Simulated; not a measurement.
# C3H4Na: results and run times by method

C3H4Na (SMILES C=[C+][CH2][Na]) has 8 atoms, and is taken here with a charge of +1 and with spin multiplicity 1. A run at the r²SCAN-D4/def2-SVP level (77 basis functions) took 2.0 s, on 1 thread of an Arm Neoverse V1.

Neighbour distances: Na–C 2.94 Å, C–C 1.29 to 1.31 Å, C–H 1.08 Å. Single points, computed with an electronic-structure code. Each one ran with 1 thread of an Arm Neoverse V1.

| Method | Basis | Energy (hartree) | Wall time | Notes |
| --- | --- | --- | --- | --- |
| r²SCAN-D4 | def2-SVP (77 functions) | −278.50980 | 2.0 s | no search from other starts |
| HF | STO-3G (28 functions) | −274.21672 | 0.14 s |  |

No ratio is drawn from the two times, since the runs differ in settings.

The r²SCAN-D4/def2-SVP run was launched with `dft run input.yaml --threads 1 --pin off --max-ram 2610MiB --events-out events.jsonl --progress --plain --runs-dir runs`.

Each time is the wall time of a single run on a host shared with other jobs, which makes it rough. The times of the program are those of a development build of December 2026. Unless noted, its times include a search for a lower state from other starts. The results hold for the settings shown, and need not be converged.
